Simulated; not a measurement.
NH3F: results and run times by method

NH3F has 5 atoms, and is taken here with a charge of −1 and with spin multiplicity 3, which need not be its ground state. A run at the CCSD(T)/def2-QZVPPD level (226 basis functions) needed 7.2 min, on 4 threads of an Intel Xeon Platinum 8375C (Ice Lake). Every run below took under ten minutes.

Neighbour distances: F–H 0.98 Å, N–H 1.03 Å. No bond of normal length joins HF and NH2, which come within 1.95 Å. Single points, run with an electronic-structure code. Settings: unrestricted. Each one ran with 4 threads of an Intel Xeon Platinum 8375C (Ice Lake).

Method     Basis                        Energy (hartree)  Correlation energy (hartree)  Wall time  Notes
LDA        def2-TZVPPD                  −155.23803        –                             0.84 s
PBE-D4     def2-TZVPPD                  −156.20001        –                             1.5 s
r²SCAN-D4  def2-TZVPPD                  −156.28765        –                             2.5 s
B3LYP-D4   def2-TZVPPD                  −156.37244        –                             1.7 s
PBE0-D4    def2-SVPD (67 functions)     −156.00213        –                             0.46 s
ωB97M-V    def2-TZVPPD                  −156.29337        –                             3.5 s
B2PLYP     def2-TZVPPD                  −156.25955        –                             2.8 s      2 frozen orbitals
CCSD(T)    def2-TZVPPD                  −156.10271        −0.50436                      11 s       2 frozen orbitals
CCSD(T)    def2-QZVPPD (226 functions)  −156.15188        −0.53835                      7.2 min    2 frozen orbitals

No ratio to PBE-D4/def2-TZVPPD is drawn for the higher levels, because of different settings or searches for a lower state.

The CCSD(T)/def2-QZVPPD run was launched with:
    dft run input.yaml --threads 4 --pin off --max-ram 10240MiB --backend cpu --events-out ev --progress --plain --runs-dir out

Times are wall-clock times, each measured once on a shared host, where other jobs can slow it. The times of the program are those of a development build of December 2026. Unless noted, its times include a search for a lower state from other starts. The results hold for the settings shown, and need not be converged.
